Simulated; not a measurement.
# C34H20 at 2 levels of theory: results, times and hardware

The system is a wire of composition C34H20. A run at the HSE06 level (54 atoms, 1×1×6 k mesh) finished in 9.0 min, on 7 threads of an Arm Neoverse V2.

Starting cell: 54 atoms, edges of 21.000, 21.000 and 2.513 Å, angles of 90°. Relaxation of the atoms, computed with an electronic-structure code. Further output: populations. Settings: plane waves to 420 eV with PAW; a 1×1×8 k mesh; no spin polarisation. PBEsol took 2.6 min on 7 threads of an Arm Neoverse V2. Result: gap 2.13 eV.

Cell: 54 atoms, edges of 21.000, 21.000 and 2.513 Å, angles of 90°. Its atoms' positions may differ from those above. Single point with forces, populations and analysis of states, run with an electronic-structure code. Settings: plane waves to 420 eV with PAW; a 1×1×6 k mesh; no spin polarisation. HSE06 took 9.0 min on 7 threads of an Arm Neoverse V2. Result: gap 2.95 eV, largest force 0.776 eV/Å.

The forces show that the atoms are well away from equilibrium.

Times are wall-clock times, each measured once on a shared host, where other jobs can slow it. The times of the program are those of a development build of December 2026. Gaps lie between the cell's highest filled and lowest empty level on the k mesh. Results belong to these settings; their convergence is not shown here.
